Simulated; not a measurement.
# SnF: results and run times by method

SnF has 2 atoms, and is taken here as neutral and with spin multiplicity 2. A run at the MP2/def2-TZVPP level (81 basis functions) took 1.5 s, on 1 thread of an Arm Neoverse V2. Every run below took under ten seconds.

Neighbour distances: Sn–F 1.96 Å. Single points, computed with an electronic-structure code. Settings: def2-TZVPP (81 functions); unrestricted; core potential. Hardware for each run: 1 thread of an Arm Neoverse V2.

| Method | Energy (hartree) | Correlation energy (hartree) | Wall time | Notes |
| --- | --- | --- | --- | --- |
| PBE | −314.11188 | – | 2.0 s |  |
| r²SCAN | −314.24288 | – | 4.8 s |  |
| HF | −312.86301 | – | 0.72 s |  |
| B3LYP | −314.28109 | – | 2.5 s |  |
| ωB97M-V | −314.13450 | – | 7.2 s |  |
| MP2 | −313.39809 | −0.53507 | 1.5 s | 5 frozen orbitals |

No ratio to PBE is drawn for the higher levels, because of different settings or searches for a lower state.

The MP2 run was launched with `dft run job.yaml --threads 1 --pin off --max-ram 3480MiB --events-out events.jsonl --progress --plain --runs-dir runs`.

Each time is the wall time of a single run on a host shared with other jobs, which makes it rough. The times of the program are those of a development build of December 2026. Unless noted, its times include a search for a lower state from other starts. Results belong to these settings; their convergence is not shown here.
